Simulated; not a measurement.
How long does HSE06 take for Ge5Si3C8?

The system is a periodic cell of composition Ge5Si3C8. A run at the HSE06 level (64 atoms, 1×1×1 shifted k mesh) took 42 s, on one NVIDIA H100 GPU and 2 threads of an AMD EPYC 7R13 (Zen 3). Every run below took under a minute.

Cell: 64 atoms, space group P1, edges of 8.973 Å, angles of 90°, 11.29 Å³ per atom. Single point with forces, populations and analysis of states, computed with an electronic-structure code. Settings: plane waves to 420 eV with PAW; a 1×1×1 shifted k mesh; no spin polarisation; symmetry off. HSE06 took 42 s on one NVIDIA H100 GPU and 2 threads of an AMD EPYC 7R13 (Zen 3). Result: largest force 0.049 eV/Å.

At one k point in this cell, the results of HSE06 may be off.

Starting cell: 64 atoms, space group P1, edges of 8.972 Å, angles of 90°, 11.28 Å³ per atom. Relaxation of the atoms and part of the cell, computed with an electronic-structure code. Further output: populations. Settings: plane waves to 420 eV with PAW; a 1×1×1 shifted k mesh; no spin polarisation; symmetry off. PBEsol took 29 s on one NVIDIA H100 GPU and 2 threads of an AMD EPYC 7R13 (Zen 3). Result: relaxed volume 11.29 Å³/atom, gap 2.41 eV.

The HSE06 run was launched with:
    dft run in.yaml --threads 2 --pin off --max-ram 30400MiB --runs-dir r --events-out ev --progress --plain --backend cuda --devices 0, --max-vram 18GiB

Each time is the wall time of a single run on a shared host, where other jobs can slow it. Other jobs may have used the GPU too. The program was a development build of December 2026, and later builds may differ in speed. Gaps are read on the k mesh, which can miss the band edges. The 1×1×1 mesh is coarse, and a denser one would cost more. The results hold for the settings shown, and need not be converged.
